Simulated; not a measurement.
# AlBH3I at 6 levels of theory: results, times and hardware

AlBH3I has 6 atoms, and is taken here as neutral and with spin multiplicity 1. A run at the CCSD(T)/def2-TZVPP level (165 basis functions) needed 18 s, on 2 threads of an Intel Xeon 6975P-C (Granite Rapids). Every run below took under a minute.

Neighbour distances include: Al–I 2.88 Å, B–I 2.27 Å, Al–B 1.95 Å, I–H 1.73 Å. Single points, run with an electronic-structure code. Settings: def2-TZVPP (165 functions); core potential. Each run used 2 threads of an Intel Xeon 6975P-C (Granite Rapids).

| Method | Energy (hartree) | Correlation energy (hartree) | HOMO–LUMO gap (eV) | Wall time | Notes |
| --- | --- | --- | --- | --- | --- |
| PBE-D4 | −566.49249 | – | – | 1.2 s |  |
| r²SCAN-D4 | −566.74670 | – | – | 2.1 s |  |
| B3LYP-D4 | −566.80580 | – | – | 1.6 s |  |
| PBE0-D4 | −566.53851 | – | 3.41 | 1.9 s |  |
| ωB97M-V | −566.60787 | – | – | 4.8 s |  |
| CCSD(T) | −565.59188 | −0.73234 | – | 18 s | 10 frozen orbitals |

On like hardware and at like settings, r²SCAN-D4 took about 1.8 times as long as PBE-D4, ωB97M-V about 4.0 times and CCSD(T) about 15 times.

The CCSD(T) run was launched with `dft run in.yaml --threads 2 --pin off --events-out ev --progress --plain --max-ram 4352MiB`.

Times are wall-clock times, each measured once on a host shared with other jobs, which makes it rough. The program was a development build of December 2026, and later builds may differ in speed. Unless noted, its times include a search for a lower state from other starts. Results belong to these settings; their convergence is not shown here.
